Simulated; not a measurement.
# C3H9LiOSi: results and run times by method

C3H9LiOSi has 15 atoms, and is taken here with a charge of +1 and with spin multiplicity 2. A run at the CCSD(T)/def2-TZVPP level (311 basis functions) took 64 s, on one NVIDIA H100 GPU and 2 threads of an AMD EPYC 7R13 (Zen 3). Every run below took under five minutes.

Neighbour distances: Si–O 1.60 Å, Si–C 1.88 Å, Li–O 1.62 Å, C–H 1.09 Å. Single points, computed with an electronic-structure code. Settings: unrestricted. Hardware for each run: one NVIDIA H100 GPU and 2 threads of an AMD EPYC 7R13 (Zen 3).

| Method | Basis | Energy (hartree) | Correlation energy (hartree) | Wall time | Notes |
| --- | --- | --- | --- | --- | --- |
| PBE-D4 | def2-TZVPP (311 functions) | −491.47927 | – | 25 s |  |
| r²SCAN-D4 | def2-TZVPP (311 functions) | −491.75877 | – | 30 s |  |
| B3LYP-D4 | def2-TZVPP (311 functions) | −491.94604 | – | 39 s |  |
| PBE0-D4 | def2-TZVPP (311 functions) | −491.52524 | – | 41 s |  |
| ωB97M-V | def2-TZVPP (311 functions) | −491.75723 | – | 45 s |  |
| B2PLYP | def2-TZVPP (311 functions) | −491.59193 | – | 35 s | 9 frozen orbitals |
| MP2 | def2-QZVPP (603 functions) | −490.98815 | −0.93392 | 76 s | 9 frozen orbitals |
| CCSD(T) | def2-TZVPP (311 functions) | −491.02113 | −0.98654 | 64 s | 9 frozen orbitals |

No ratio to PBE-D4/def2-TZVPP is drawn for the higher levels, because of different settings or searches for a lower state. The T1 diagnostic reaches 0.052, so coupled cluster is less dependable here than usual.

The CCSD(T)/def2-TZVPP run was launched with `dft run in.yaml --threads 2 --pin off --events-out ev --progress --plain --max-ram 32768MiB --backend cuda --devices 0, --max-vram 18GiB`.

Each time is the wall time of a single run on a shared host, where other jobs can slow it. Other jobs may have used the GPU too. The program was a development build of December 2026, and later builds may differ in speed. Unless noted, its times include a search for a lower state from other starts. Results belong to these settings; their convergence is not shown here.
